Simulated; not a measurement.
# MgGaNH5O at 2 levels of theory: results, times and hardware

MgGaNH5O (SMILES N.[H].[Mg][OH]->[Ga]) has 9 atoms, and is taken here as neutral and with spin multiplicity 2. A run at the r²SCAN-D4/def2-SVP level (103 basis functions) finished in 4.8 s, on 2 threads of an Arm Neoverse V1. Every run below took under ten seconds.

Neighbour distances: Ga–O 1.93 Å, Mg–O 2.13 Å, O–H 0.96 Å, N–H 1.02 to 1.04 Å. No bond of normal length joins MgGaHO, NH3 and H, which come within 1.83 Å. Single points, run with an electronic-structure code. Settings: unrestricted. Each run used 2 threads of an Arm Neoverse V1.
- r²SCAN-D4 (def2-SVP, 103 functions; no search from other starts): 4.8 s; energy −2257.40825 hartree
- HF (STO-3G, 42 functions): 4.2 s; energy −2228.43110 hartree

No cost ratio is given, since the runs differ in settings. ⟨S²⟩ of the unrestricted determinant reaches 1.78, against 0.75 for a pure spin state.

The r²SCAN-D4/def2-SVP run was launched with `dft run input.yaml --threads 2 --pin off --max-ram 4350MiB --events-out events.jsonl --progress --plain --runs-dir runs`.

Each time is the wall time of a single run on a host shared with other jobs, which makes it rough. The times of the program are those of a development build of December 2026. Unless noted, its times include a search for a lower state from other starts. The results hold for the settings shown, and need not be converged.
